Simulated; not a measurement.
# The cost of calculations on MoRh2

The system is a crystal of composition MoRh2. A run at the r²SCAN level (3 atoms, 12×12×6 k mesh) took 12 s, on 1 thread of an Arm Neoverse V2. Every run below took under a minute.

Starting cell: 3 atoms, space group P-3m1, edges of 2.725, 2.725 and 6.670 Å, angles of 90°, 90° and 120°, 14.30 Å³ per atom. Relaxation of cell and atoms, computed with an electronic-structure code. Settings: plane waves to 420 eV with PAW; an 8×8×3 k mesh; no spin polarisation. PBE took 7.3 s on 1 thread of an Arm Neoverse V2. Result: relaxed volume 14.64 Å³/atom, no gap.

Another cell: 3 atoms, space group P-3m1, edges of 2.745, 2.745 and 6.723 Å, angles of 90°, 90° and 120°, 14.62 Å³ per atom. Single point with forces and stress, run with an electronic-structure code. Settings: plane waves to 500 eV with PAW; a 12×12×6 k mesh; no spin polarisation. r²SCAN took 12 s on 1 thread of an Arm Neoverse V2. Result: no gap, pressure −5.2 GPa, largest force 0.059 eV/Å.

The r²SCAN run was launched with `dft run input.yaml --threads 1 --pin off --max-ram 2560MiB --backend cpu --events-out ev --progress --plain --runs-dir out`.

Times are wall-clock times, each measured once on a shared host, where other jobs can slow it. The program was a development build of December 2026, and later builds may differ in speed. The results hold for the settings shown, and need not be converged.
